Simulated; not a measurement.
# C4H6OS: results and run times by method

C4H6OS (SMILES O=CC1CCS1) has 12 atoms, and is taken here as neutral and with spin multiplicity 1. A run at the r²SCAN-D4/def2-SVP level (118 basis functions) finished in 2.4 s, on 2 threads of an Intel Xeon Platinum 8259CL (Cascade Lake).

Neighbour distances: C–S 1.83 to 1.85 Å, C–O 1.20 Å, C–C 1.50 to 1.53 Å, C–H 1.09 to 1.11 Å. Single points, run with an electronic-structure code. Hardware for each run: 2 threads of an Intel Xeon Platinum 8259CL (Cascade Lake).

| Method | Basis | Energy (hartree) | Wall time | Notes |
| --- | --- | --- | --- | --- |
| r²SCAN-D4 | def2-SVP (118 functions) | −628.96009 | 2.4 s | no search from other starts |
| HF | STO-3G (40 functions) | −620.09712 | 0.40 s |  |

No ratio is drawn from the two times, since the runs differ in settings.

The r²SCAN-D4/def2-SVP run was launched with `dft run input.yaml --threads 2 --pin off --max-ram 4350MiB --events-out events.jsonl --progress --plain --runs-dir runs`.

Each time is the wall time of a single run on a shared host, where other jobs can slow it. The times of the program are those of a development build of December 2026. Unless noted, its times include a search for a lower state from other starts. Results belong to these settings; their convergence is not shown here.
